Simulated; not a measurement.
# GaO3 at 2 levels of theory: results, times and hardware

The system is a crystal of composition GaO3. A run at the r²SCAN level (8 atoms, 10×12×6 k mesh) finished in 4.3 min, on 1 thread of an Intel Xeon at 2.7 GHz. Every run below took under ten minutes.

Cell: 8 atoms, space group P2_1/m, edges of 3.883, 3.126 and 8.312 Å, angles of 90°, 102.2° and 90°, 12.32 Å³ per atom. Single points with forces, stress and populations, computed with an electronic-structure code. Settings: a 10×12×6 k mesh; spin-polarised. Each one ran with 1 thread of an Intel Xeon at 2.7 GHz.
- PBE (plane waves to 420 eV with PAW; started from an earlier run; also bands on a path, DOS, Bader charges and fields on a grid): 5.4 min; gap 0.03 eV, pressure 0.0 GPa, largest force 0.002 eV/Å, net moment 2.00 μB
- r²SCAN (plane waves to 500 eV with PAW): 4.3 min; no gap, pressure −5.9 GPa, largest force 0.469 eV/Å, net moment 2.00 μB

No cost ratio is given, since the runs differ in settings.

The r²SCAN run was launched with `dft run input.yaml --threads 1 --pin off --max-ram 2560MiB --backend cpu --events-out ev --progress --plain --runs-dir out`.

Each time is the wall time of a single run on a shared host, where other jobs can slow it. The program was a development build of December 2026, and later builds may differ in speed. With spin, its times can include a search for a lower state. Gaps are read on the k mesh, which can miss the band edges. Some runs may not have reached the lowest state. Results belong to these settings; their convergence is not shown here.
